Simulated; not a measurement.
# TaOs2Al: results and run times by method

The system is a crystal of composition TaOs2Al. A relaxation of cell and atoms at the r²SCAN level (4 atoms, 14×14×14 k mesh) finished in 2.1 min, on 1 thread of an Arm Neoverse V1. Every run below took under five minutes.

Starting cell: 4 atoms, space group Fm-3m, edges of 4.401 Å, angles of 60°, 15.07 Å³ per atom. Relaxation of cell and atoms, computed with an electronic-structure code. Settings: plane waves to 500 eV with PAW; a 14×14×14 k mesh; no spin polarisation. r²SCAN took 2.1 min on 1 thread of an Arm Neoverse V1. Result: relaxed volume 14.81 Å³/atom, no gap.

Starting cell: 4 atoms, space group Fm-3m, edges of 4.380 Å, angles of 60°, 14.86 Å³ per atom. Relaxation of cell and atoms, run with an electronic-structure code. Settings: plane waves to 420 eV with PAW; a 6×6×6 k mesh; no spin polarisation. PBE took 7.8 s on 1 thread of an Arm Neoverse V1. Result: relaxed volume 15.07 Å³/atom, no gap.

The r²SCAN run was launched with `dft run input.yaml --threads 1 --pin off --max-ram 2560MiB --backend cpu --events-out ev --progress --plain --runs-dir out`.

Times are wall-clock times, each measured once on a shared host, where other jobs can slow it. The program was a development build of December 2026, and later builds may differ in speed. The results hold for the settings shown, and need not be converged.
